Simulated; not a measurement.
# What PBE and HSE06 cost for Ga26P27

The system is a supercell of composition Ga26P27 with a charge of −2 per cell. A run at the HSE06 level (53 atoms, 1×1×1 shifted k mesh) took 68 s, on one NVIDIA H100 GPU and 2 threads of an AMD EPYC 7R13 (Zen 3). Every run below took under five minutes.

Cell: 53 atoms, edges of 11.565 Å, angles of 60°, 20.64 Å³ per atom. Single points with forces, run with an electronic-structure code. Settings: spin-polarised; total moment held. Each one ran with one NVIDIA H100 GPU and 2 threads of an AMD EPYC 7R13 (Zen 3).

| Method | Basis | k mesh | Gap (eV) | Largest force (eV/Å) | Net moment (μB) | Wall time |
| --- | --- | --- | --- | --- | --- | --- |
| PBE | PAW (an earlier set), 420 eV | 2×2×2 shifted | none | 0.374 | 1.00 | 13 s |
| r²SCAN | PAW (an earlier set), 500 eV | 1×1×1 shifted | 0.66 | 0.277 | 1.00 | 12 s |
| HSE06 | PAW (an earlier set), 420 eV | 1×1×1 shifted | – | 0.196 | – | 68 s |

No ratio to PBE is drawn for r²SCAN or HSE06, since the runs differ in settings. At one k point in this cell, the results of HSE06 may be off.

Each time is the wall time of a single run on a host shared with other jobs, which makes it rough. Other jobs may have used the GPU too. The program was a development build of December 2026, and later builds may differ in speed. With spin, its times can include a search for a lower state. Gaps lie between the cell's highest filled and lowest empty level on the k mesh. Results belong to these settings; their convergence is not shown here.
